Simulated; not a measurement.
# C10H24F2N6Zr: results and run times by method

C10H24F2N6Zr has 43 atoms, and is taken here with a charge of +1 and with spin multiplicity 2. A run at the RPA@HF/def2-SVP level (403 basis functions) needed 13 s, on one NVIDIA H100 GPU and 2 threads of an AMD EPYC 7R13 (Zen 3). Every run below took under a minute.

Neighbour distances include: Zr–F 1.95 Å, Zr–N 2.25 to 2.26 Å, Zr–C 2.71 Å, C–N 1.35 to 1.45 Å. Single points, run with an electronic-structure code. Settings: unrestricted; no search from other starts; density fitting; core potential. Hardware for each run: one NVIDIA H100 GPU and 2 threads of an AMD EPYC 7R13 (Zen 3).
- PBE-D4 (def2-TZVP, 742 functions; started from an earlier run): 25 s; energy −970.08186 hartree
- PBE0-D4 (def2-TZVP, 742 functions): 30 s; energy −970.09264 hartree
- RPA@HF (def2-SVP, 403 functions; 18 frozen orbitals): 13 s; energy −967.45696 hartree, correlation energy −3.38770 hartree

No ratio to PBE-D4/def2-TZVP is drawn for PBE0-D4/def2-TZVP or RPA@HF/def2-SVP, since the runs differ in settings. ⟨S²⟩ of the unrestricted determinant reaches 0.97, against 0.75 for a pure spin state.

The RPA@HF/def2-SVP run was launched with `dft run in.yaml --threads 2 --pin off --events-out ev --progress --plain --max-ram 32768MiB --backend cuda --devices 0, --max-vram 18GiB`.

Each time is the wall time of a single run on a shared host, where other jobs can slow it. Other jobs may have used the GPU too. The program was a development build of December 2026, and later builds may differ in speed. The results hold for the settings shown, and need not be converged.
